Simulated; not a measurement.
# Ga49N48 at 2 levels of theory: results, times and hardware

The system is a supercell of composition Ga49N48 with a charge of +2 per cell. A run at the HSE06 level (97 atoms, 1×1×1 shifted k mesh) needed 73 s, on one NVIDIA GB200 GPU and 8 threads of an Arm Neoverse V2.

Cell: 97 atoms, edges of 9.548, 11.025 and 10.371 Å, angles of 90°, 11.26 Å³ per atom. Single points with forces, populations and analysis of states, run with an electronic-structure code. Settings: a 1×1×1 shifted k mesh; spin-polarised; symmetry off. Hardware for each run: one NVIDIA GB200 GPU and 8 threads of an Arm Neoverse V2.

| Method | Basis | Gap (eV) | Largest force (eV/Å) | Net moment (μB) | Wall time |
| --- | --- | --- | --- | --- | --- |
| r²SCAN | PAW, 500 eV | 0.98 | 0.160 | 1.00 | 7.0 s |
| HSE06 | PAW, 420 eV | 1.63 | 0.251 | 1.00 | 73 s |

No cost ratio is given, since the runs differ in settings.

The HSE06 run was launched with `dft run in.yaml --threads 8 --pin off --max-ram 118750MiB --runs-dir r --events-out ev --progress --plain --backend cuda --devices 0, --max-vram 170GiB`.

Times are wall-clock times, each measured once on a host shared with other jobs, which makes it rough. Other jobs may have used the GPU too. The program was a development build of December 2026, and later builds may differ in speed. With spin, its times can include a search for a lower state. Gaps lie between the cell's highest filled and lowest empty level on the k mesh. Results belong to these settings; their convergence is not shown here.
